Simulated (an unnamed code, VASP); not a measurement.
Timings for GaAl3N4: PBE, HSE06 and more

The system is a crystal of composition GaAl3N4. A run at the HSE06 level (8 atoms, 6×6×2 k mesh) finished in 47 s in the unnamed code, on 4 threads of an Arm Neoverse V1.

Cell: 8 atoms, space group P3m1, edges of 3.125, 3.125 and 10.073 Å, angles of 90°, 90° and 120°, 10.65 Å³ per atom. Single points with forces, stress and bands on a path, run with the unnamed code. Settings: no spin polarisation. Each run used 4 threads of an Arm Neoverse V1.

Method  Basis        k mesh   Gap (eV)  Pressure (GPa)  Largest force (eV/Å)  Wall time  Notes
PBE     PAW, 420 eV  12×12×4  3.37      5.1             0.089                 6.9 s
r²SCAN  PAW, 500 eV  12×12×4  3.91      0.0             0.002                 10 s
HSE06   PAW, 420 eV  6×6×2    4.70      −0.5            0.057                 47 s
PBE0    PAW, 420 eV  6×6×2    5.42      −0.6            0.057                 46 s       also fields on a grid

No ratio to PBE is drawn for r²SCAN, HSE06 or PBE0, since the runs differ in settings.

Starting cell: 8 atoms, space group P3m1, edges of 3.151, 3.151 and 10.162 Å, angles of 90°, 90° and 120°, 10.92 Å³ per atom. Relaxation of cell and atoms, computed with VASP 6.6.1. Settings: plane waves to 660 eV with PAW (Al, Ga_d, N); a 12×12×2 k mesh; no spin polarisation; r²SCAN. Result: relaxed volume 10.65 Å³/atom, gap 3.91 eV.

r²SCAN includes a first relaxation with PBE.

The HSE06 run was launched with:
    dft run input.yaml --threads 4 --pin off --max-ram 6451MiB --backend cpu --events-out ev --progress --plain --runs-dir out

Times are wall-clock times, each measured once on a shared host, where other jobs can slow it. The times of the unnamed code are those of a development build of December 2026. Gaps are read on the k mesh, which can miss the band edges. Results belong to these settings; their convergence is not shown here.
